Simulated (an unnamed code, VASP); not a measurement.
# CsNa: results and run times by method

The system is a crystal of composition CsNa. A relaxation of cell and atoms at the r²SCAN level (2 atoms, 6×6×6 k mesh) finished in 40 s in the unnamed code, on 2 threads of an Arm Neoverse V2, building on an earlier run.

Starting cell: 2 atoms, space group Pm-3m, edges of 4.065 Å, angles of 90°, 33.58 Å³ per atom. Relaxation of cell and atoms, computed with the unnamed code. Further output: DOS, Bader charges, populations and fields on a grid. Settings: plane waves to 500 eV with PAW; a 6×6×6 k mesh; no spin polarisation; started from an earlier run. r²SCAN took 40 s on 2 threads of an Arm Neoverse V2. Result: relaxed volume 73.59 Å³/atom, no gap.

Another cell: 2 atoms, space group Pm-3m, edges of 5.190 Å, angles of 90°, 69.91 Å³ per atom. Single point, computed with VASP 6.6.1. Settings: plane waves to 520 eV with PAW (Cs_sv, Na_pv); a 12×12×12 k mesh; no spin polarisation; PBE. Result: no gap, pressure 0.0 GPa.

The r²SCAN run was launched with `dft run input.yaml --threads 2 --pin off --max-ram 3584MiB --backend cpu --events-out ev --progress --plain --runs-dir out`.

Each time is the wall time of a single run on a host shared with other jobs, which makes it rough. The times of the unnamed code are those of a development build of December 2026. The results hold for the settings shown, and need not be converged.
